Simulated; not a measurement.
# C4H10Te: results and run times by method

C4H10Te (SMILES CCCC[TeH]) has 15 atoms, and is taken here as neutral and with spin multiplicity 1. A run at the r²SCAN-D4/def2-SVP level (132 basis functions) needed 5.1 s, on 2 threads of an Arm Neoverse N1. Every run below took under ten seconds.

Neighbour distances: C–Te 2.17 Å, C–C 1.51 to 1.52 Å, Te–H 1.65 Å, C–H 1.09 Å. Single points, computed with an electronic-structure code. Each one ran with 2 threads of an Arm Neoverse N1.

| Method | Basis | Energy (hartree) | Wall time | Notes |
| --- | --- | --- | --- | --- |
| r²SCAN-D4 | def2-SVP (132 functions) | −426.33708 | 5.1 s | no search from other starts; core potential |
| HF | STO-3G (57 functions) | −6702.58876 | 0.83 s |  |

No cost ratio is given, since the runs differ in settings.

The r²SCAN-D4/def2-SVP run was launched with `dft run input.yaml --threads 2 --pin off --max-ram 4350MiB --events-out events.jsonl --progress --plain --runs-dir runs`.

Each time is the wall time of a single run on a shared host, where other jobs can slow it. The program was a development build of December 2026, and later builds may differ in speed. Unless noted, its times include a search for a lower state from other starts. The results hold for the settings shown, and need not be converged.
